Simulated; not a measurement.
# How long does RPA@PBE take for Ca6?

Ca6 has 6 atoms, and is taken here with a charge of +1 and with spin multiplicity 2. A run at the RPA@PBE/def2-TZVP level (216 basis functions) needed 20 s, on 4 threads of an Arm Neoverse V2, building on an earlier run. Every run below took under five minutes.

Neighbour distances: Ca–Ca 3.58 to 4.24 Å. Single points, computed with an electronic-structure code. Settings: unrestricted; no search from other starts. Each one ran with 4 threads of an Arm Neoverse V2.

| Method | Basis | Energy (hartree) | Correlation energy (hartree) | Wall time | Notes |
| --- | --- | --- | --- | --- | --- |
| LDA | def2-TZVP (216 functions) | −4054.27198 | – | 18 s | started from an earlier run |
| BLYP | def2-TZVP (216 functions) | −4065.30504 | – | 39 s | started from an earlier run |
| r²SCAN | def2-TZVP (216 functions) | −4065.05871 | – | 78 s | started from an earlier run |
| HF | STO-3G (78 functions) | −4019.85127 | – | 2.6 s |  |
| PBE0 | def2-TZVP (216 functions) | −4064.23360 | – | 26 s | started from an earlier run |
| B2PLYP | def2-TZVP (216 functions) | −4064.37035 | – | 41 s | 30 frozen orbitals; started from an earlier run |
| MP2 | def2-TZVP (216 functions) | −4061.54334 | −1.19670 | 40 s | 30 frozen orbitals; started from an earlier run |
| RPA@PBE | def2-TZVP (216 functions) | −4062.23416 | −2.00363 | 20 s | 30 frozen orbitals; started from an earlier run |

No ratio to LDA/def2-TZVP is drawn for the higher levels, because of a start from an earlier run. ⟨S²⟩ of the unrestricted determinant reaches 3.10, against 0.75 for a pure spin state.

The RPA@PBE/def2-TZVP run was launched with `dft run in.yaml --threads 4 --pin off --events-out ev --progress --plain --max-ram 4787MiB`.

Times are wall-clock times, each measured once on a shared host, where other jobs can slow it. The times of the program are those of a development build of December 2026. Results belong to these settings; their convergence is not shown here.
